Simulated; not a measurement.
# How long does CCSD(T) take for CH8Al2BP?

CH8Al2BP has 13 atoms, and is taken here as neutral and with spin multiplicity 1. A run at the CCSD(T)/def2-TZVPP level (300 basis functions) took 2.8 min, on 4 threads of a virtual AMD Turin. Every run below took under five minutes.

Neighbour distances include: Al–P 2.31 Å, Al–Al 2.57 Å, B–P 1.92 Å, Al–C 1.98 Å. Single points, run with an electronic-structure code. Each one ran with 4 threads of a virtual AMD Turin.

| Method | Basis | Energy (hartree) | Correlation energy (hartree) | HOMO–LUMO gap (eV) | Dipole (D) | Wall time | Notes |
| --- | --- | --- | --- | --- | --- | --- | --- |
| LDA | def2-TZVPP (300 functions) | −889.98913 | – | 4.04 | – | 3.2 s |  |
| revPBE-D4 | def2-TZVPP (300 functions) | −893.90329 | – | 4.22 | – | 4.2 s |  |
| B97M-V | def2-TZVPP (300 functions) | −893.89096 | – | 4.79 | – | 14 s |  |
| r²SCAN-D4 | def2-TZVPP (300 functions) | −893.94345 | – | 4.68 | 1.24 | 8.1 s | also forces |
| CAM-B3LYP-D4 | def2-TZVPP (300 functions) | −894.03790 | – | 8.35 | – | 9.0 s |  |
| HSE06-D4 | def2-TZVPP (300 functions) | −893.60104 | – | 5.31 | – | 7.5 s |  |
| PBE0-D4 | def2-TZVPP (300 functions) | −893.62597 | – | 6.08 | – | 6.5 s |  |
| B2PLYP | def2-TZVPP (300 functions) | −893.62692 | – | – | – | 14 s | 17 frozen orbitals |
| MP2 | def2-QZVPP (564 functions) | −892.53760 | −0.65295 | – | – | 41 s | 17 frozen orbitals |
| RPA@PBE | def2-TZVPP (300 functions) | −892.92581 | −1.13455 | – | – | 7.0 s | 17 frozen orbitals |
| CCSD(T) | def2-TZVPP (300 functions) | −892.56481 | −0.70717 | – | – | 2.8 min | 17 frozen orbitals |

With matching settings and hardware, B2PLYP/def2-TZVPP took about 4.2 times as long as LDA/def2-TZVPP, RPA@PBE/def2-TZVPP about 2.2 times and CCSD(T)/def2-TZVPP about 52 times. No ratio to LDA/def2-TZVPP is drawn for r²SCAN-D4/def2-TZVPP or MP2/def2-QZVPP, since the runs differ in settings.

Times are wall-clock times, each measured once on a host shared with other jobs, which makes it rough. The times of the program are those of a development build of December 2026. Unless noted, its times include a search for a lower state from other starts. Results belong to these settings; their convergence is not shown here.
